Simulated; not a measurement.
# The cost of calculations on SnBi2

SnBi2 has 3 atoms, and is taken here as neutral and with spin multiplicity 5, which need not be its ground state. A run at the RPA@PBE/def2-TZVP level (150 basis functions) needed 6.0 s, on 4 threads of an Arm Neoverse V2, building on an earlier run. Every run below took under a minute.

Neighbour distances: Bi–Bi 2.94 Å, Sn–Bi 3.20 Å. Single points, run with an electronic-structure code. Settings: def2-TZVP (150 functions); unrestricted; no search from other starts; core potential; started from an earlier run. Each one ran with 4 threads of an Arm Neoverse V2.

| Method | Energy (hartree) | Correlation energy (hartree) | Wall time | Notes |
| --- | --- | --- | --- | --- |
| LDA | −642.70079 | – | 1.3 s |  |
| PBE-D4 | −643.65414 | – | 2.7 s |  |
| B97M-V | −643.55765 | – | 13 s |  |
| r²SCAN-D4 | −643.87580 | – | 7.0 s |  |
| PBE0-D4 | −643.60781 | – | 3.8 s |  |
| r²SCAN0-D4 | −643.73554 | – | 9.0 s |  |
| r²SCANh-D4 | −643.81934 | – | 8.0 s |  |
| MP2 | −641.62090 | −1.09443 | 4.1 s | 12 frozen orbitals |
| RPA@PBE | −641.87499 | −1.39535 | 6.0 s | 12 frozen orbitals |

No ratio to PBE-D4 is drawn for the higher levels, because of a start from an earlier run.

The RPA@PBE run was launched with `dft run in.yaml --threads 4 --pin off --events-out ev --progress --plain --max-ram 3916MiB`.

Each time is the wall time of a single run on a shared host, where other jobs can slow it. The program was a development build of December 2026, and later builds may differ in speed. Results belong to these settings; their convergence is not shown here.
